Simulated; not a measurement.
# The cost of calculations on CH7AlBGaSi

CH7AlBGaSi has 12 atoms, and is taken here as neutral and with spin multiplicity 1. A run at the CCSD(T)/def2-TZVPP level (292 basis functions) took 5.1 min, on 4 threads of an Arm Neoverse V2.

Neighbour distances include: Ga–Si 2.69 Å, Ga–Al 2.44 Å, Ga–B 2.28 Å, Al–Si 2.34 Å. Single points, computed with an electronic-structure code. Each run used 4 threads of an Arm Neoverse V2.

| Method | Basis | Energy (hartree) | Correlation energy (hartree) | HOMO–LUMO gap (eV) | Dipole (D) | Wall time | Notes |
| --- | --- | --- | --- | --- | --- | --- | --- |
| LDA | def2-TZVPP (292 functions) | −2518.02165 | – | 2.21 | – | 2.1 s |  |
| revPBE-D4 | def2-TZVPP (292 functions) | −2523.70476 | – | 2.28 | – | 3.3 s |  |
| B97M-V | def2-TZVPP (292 functions) | −2523.46661 | – | 2.50 | – | 15 s |  |
| r²SCAN-D4 | def2-TZVPP (292 functions) | −2523.84113 | – | 2.56 | 1.31 | 8.0 s | also forces |
| BHLYP-D4 | def2-TZVPP (292 functions) | −2523.88219 | – | 5.20 | – | 6.0 s |  |
| HSE06-D4 | def2-TZVPP (292 functions) | −2523.36038 | – | 3.02 | – | 6.0 s |  |
| PBE0-D4 | def2-TZVPP (292 functions) | −2523.37871 | – | 3.77 | – | 6.0 s |  |
| PBE-QIDH | def2-TZVPP (292 functions) | −2522.84138 | – | – | – | 10 s | 21 frozen orbitals |
| MP2 | def2-QZVPP (553 functions) | −2521.75866 | −1.00063 | – | – | 49 s | 21 frozen orbitals |
| RPA@PBE | def2-TZVPP (292 functions) | −2521.87439 | −1.25336 | – | – | 9.0 s | 21 frozen orbitals |
| CCSD(T) | def2-TZVPP (292 functions) | −2521.50528 | −0.80510 | – | – | 5.1 min | 21 frozen orbitals |

On like hardware and at like settings, PBE-QIDH/def2-TZVPP took about 4.9 times as long as LDA/def2-TZVPP, RPA@PBE/def2-TZVPP about 4.4 times and CCSD(T)/def2-TZVPP about 150 times. No ratio to LDA/def2-TZVPP is drawn for r²SCAN-D4/def2-TZVPP or MP2/def2-QZVPP, since the runs differ in settings.

The CCSD(T)/def2-TZVPP run was launched with `dft run in.yaml --threads 4 --pin off --events-out ev --progress --plain --max-ram 10444MiB`.

Each time is the wall time of a single run on a shared host, where other jobs can slow it. The program was a development build of December 2026, and later builds may differ in speed. Unless noted, its times include a search for a lower state from other starts. Results belong to these settings; their convergence is not shown here.
